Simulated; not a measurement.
# Timings for CH4Cl2OSTi: PBE, CCSD(T) and more

CH4Cl2OSTi (SMILES C[O][Ti]([SH])([Cl])[Cl]) has 10 atoms, and is taken here as neutral and with spin multiplicity 1. A run at the CCSD(T)/def2-TZVPP level (308 basis functions) took 17 s, on one NVIDIA H100 GPU and 2 threads of an AMD EPYC 7R13 (Zen 3). Every run below took under a minute.

Neighbour distances include: Ti–Cl 2.20 Å, Ti–S 2.27 Å, Ti–O 1.72 Å, C–O 1.40 Å. Single points, computed with an electronic-structure code. Each one ran with one NVIDIA H100 GPU and 2 threads of an AMD EPYC 7R13 (Zen 3).

| Method | Basis | Energy (hartree) | Correlation energy (hartree) | HOMO–LUMO gap (eV) | Dipole (D) | Wall time | Notes |
| --- | --- | --- | --- | --- | --- | --- | --- |
| PBE-D4 | def2-TZVPP (308 functions) | −2283.25161 | – | 3.07 | 2.98 | 3.6 s | also forces |
| r²SCAN-D4 | def2-TZVPP (308 functions) | −2283.96688 | – | 3.40 | 2.98 | 3.7 s | also forces |
| B3LYP-D4 | def2-TZVPP (308 functions) | −2284.21160 | – | 4.67 | 2.92 | 5.5 s | also forces |
| PBE0-D4 | def2-TZVPP (308 functions) | −2283.35818 | – | 5.15 | – | 3.3 s |  |
| ωB97X-V | def2-TZVPP (308 functions) | −2283.75414 | – | 9.55 | – | 7.0 s |  |
| B2PLYP | def2-TZVPP (308 functions) | −2283.49716 | – | – | – | 8.5 s | 22 frozen orbitals |
| MP2 | def2-QZVPP (537 functions) | −2281.88918 | −1.53290 | – | – | 8.5 s | 22 frozen orbitals |
| CCSD(T) | def2-TZVPP (308 functions) | −2281.83379 | −1.53451 | – | – | 17 s | 22 frozen orbitals |

No ratio to PBE-D4/def2-TZVPP is drawn for the higher levels, because of different settings or a GPU on a shared host.

The CCSD(T)/def2-TZVPP run was launched with `dft run in.yaml --threads 2 --pin off --events-out ev --progress --plain --max-ram 22528MiB --backend cuda --devices 0, --max-vram 18GiB`.

Each time is the wall time of a single run on a host shared with other jobs, which makes it rough. Other jobs may have used the GPU too. The times of the program are those of a development build of December 2026. Unless noted, its times include a search for a lower state from other starts. Results belong to these settings; their convergence is not shown here.
